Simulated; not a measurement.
C3H8Al at 11 levels of theory: results, times and hardware

C3H8Al (SMILES C[CH](C)[AlH]) has 12 atoms, and is taken here as neutral and with spin multiplicity 2. A run at the CCSD(T)/def2-SVP level (100 basis functions) finished in 11 s, on 4 threads of an Arm Neoverse V2. Every run below took under a minute.

Neighbour distances: Al–C 1.99 Å, C–C 1.53 Å, Al–H 1.61 Å, C–H 1.09 to 1.10 Å. Single points, computed with an electronic-structure code. Settings: unrestricted. Each run used 4 threads of an Arm Neoverse V2.

Method      Basis                       Energy (hartree)  Correlation energy (hartree)  Dipole (D)  Wall time  Notes
LDA         def2-TZVPP (247 functions)  −359.35049        –                             –           2.1 s
BLYP-D4     def2-TZVPP (247 functions)  −361.50175        –                             –           3.9 s
B97M-V      def2-TZVPP (247 functions)  −361.50063        –                             –           17 s
r²SCAN-D4   def2-TZVPP (247 functions)  −361.45274        –                             0.90        8.5 s      also forces
HSE06-D4    def2-TZVPP (247 functions)  −361.28355        –                             –           7.0 s
PBE0-D4     def2-TZVPP (247 functions)  −361.29807        –                             –           6.0 s
r²SCAN0-D4  def2-TZVPP (247 functions)  −361.44079        –                             –           11 s
PBE-QIDH    def2-TZVPP (247 functions)  −361.18468        –                             –           7.5 s      8 frozen orbitals
MP2         def2-TZVPP (247 functions)  −360.77580        −0.59467                      –           4.2 s      8 frozen orbitals
RPA@PBE     def2-TZVPP (247 functions)  −361.19200        −1.05415                      –           9.5 s      8 frozen orbitals
CCSD(T)     def2-SVP (100 functions)    −360.52607        −0.55754                      –           11 s       8 frozen orbitals

No ratio to LDA/def2-TZVPP is drawn for the higher levels, because of different settings or searches for a lower state.

The CCSD(T)/def2-SVP run was launched with:
    dft run in.yaml --threads 4 --pin off --events-out ev --progress --plain --max-ram 10444MiB

Each time is the wall time of a single run on a host shared with other jobs, which makes it rough. The program was a development build of December 2026, and later builds may differ in speed. Unless noted, its times include a search for a lower state from other starts. Results belong to these settings; their convergence is not shown here.
